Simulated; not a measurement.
# C2H5GeLiO at 2 levels of theory: results, times and hardware

C2H5GeLiO has 10 atoms, and is taken here as neutral and with spin multiplicity 1. A run at the r²SCAN-D4/def2-SVP level (108 basis functions) needed 2.1 s, on 2 threads of an Arm Neoverse V1. Every run below took under ten seconds.

Neighbour distances include: Ge–O 1.69 Å, Ge–C 2.12 Å, C–C 1.52 Å, Li–O 1.61 Å. Single points, computed with an electronic-structure code. Each run used 2 threads of an Arm Neoverse V1.
- r²SCAN-D4 (def2-SVP, 108 functions; no search from other starts): 2.1 s; energy −2238.53145 hartree
- HF (STO-3G, 43 functions): 0.40 s; energy −2210.68824 hartree

No cost ratio is given, since the runs differ in settings.

The r²SCAN-D4/def2-SVP run was launched with `dft run input.yaml --threads 2 --pin off --max-ram 4350MiB --events-out events.jsonl --progress --plain --runs-dir runs`.

Each time is the wall time of a single run on a shared host, where other jobs can slow it. The program was a development build of December 2026, and later builds may differ in speed. Unless noted, its times include a search for a lower state from other starts. The results hold for the settings shown, and need not be converged.
